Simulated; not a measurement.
# What revPBE and PBE0 cost for CH4AlFLiO

CH4AlFLiO (SMILES [Li][Al]([F])[OH+]C) has 9 atoms, and is taken here with a charge of +1 and with spin multiplicity 1. A geometry optimisation at the PBE0-D4/6-31G* level (87 basis functions) needed 45 s, on 1 thread of an Arm Neoverse N1.

Neighbour distances at the start include: Al–F 1.65 Å, Al–O 1.90 Å, Li–Al 2.54 Å, C–O 1.46 Å. Geometry optimisations, computed with an electronic-structure code.
- revPBE (6-31G, 57 functions): 7.6 s on 1 thread of an AMD EPYC 9R45 (Zen 5); energy −465.20354 hartree
- PBE0-D4 (6-31G*, 87 functions): 45 s on 1 thread of an Arm Neoverse N1; energy −465.03261 hartree

No cost ratio is given, since the runs differ in hardware and settings.

The PBE0-D4/6-31G* run was launched with `dft run input.yaml --threads 1 --pin off --max-ram 2048MiB --backend cpu --events-out ev --progress --plain --runs-dir out`.

Each time is the wall time of a single run on a host shared with other jobs, which makes it rough. The times of the program are those of a development build of December 2026. Unless noted, its times include a search for a lower state from other starts. Results belong to these settings; their convergence is not shown here.
